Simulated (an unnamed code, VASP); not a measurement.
CsPbCl5 at 2 levels of theory: results, times and hardware

The system is a crystal of composition CsPbCl5. A relaxation of cell and atoms at the r²SCAN+rVV10 level (7 atoms, 6×6×6 k mesh) took 5.4 min in the unnamed code, on 4 threads of an Arm Neoverse V2.

Starting cell: 7 atoms, space group Immm, edges of 8.062 Å, angles of 140.2°, 108.7° and 84.8°, 43.80 Å³ per atom. Relaxation of cell and atoms, run with the unnamed code. Further output: fields on a grid. Settings: plane waves to 500 eV with PAW; a 6×6×6 k mesh; no spin polarisation. r²SCAN+rVV10 took 5.4 min on 4 threads of an Arm Neoverse V2. Result: relaxed volume 43.72 Å³/atom, no gap.

The cell is the same as at the start above. Single point with forces and stress, run with VASP 6.6.1. Settings: plane waves to 500 eV with PAW (Cl, Cs_sv, Pb_d); a 6×6×6 k mesh; no spin polarisation; PBEsol. Result: no gap, pressure 0.0 GPa, largest force 0.006 eV/Å.

The r²SCAN+rVV10 run was launched with:
    dft run input.yaml --threads 4 --pin off --max-ram 4608MiB --backend cpu --events-out ev --progress --plain --runs-dir out

Times are wall-clock times, each measured once on a host shared with other jobs, which makes it rough. The unnamed code was a development build of December 2026, and later builds may differ in speed. The results hold for the settings shown, and need not be converged.
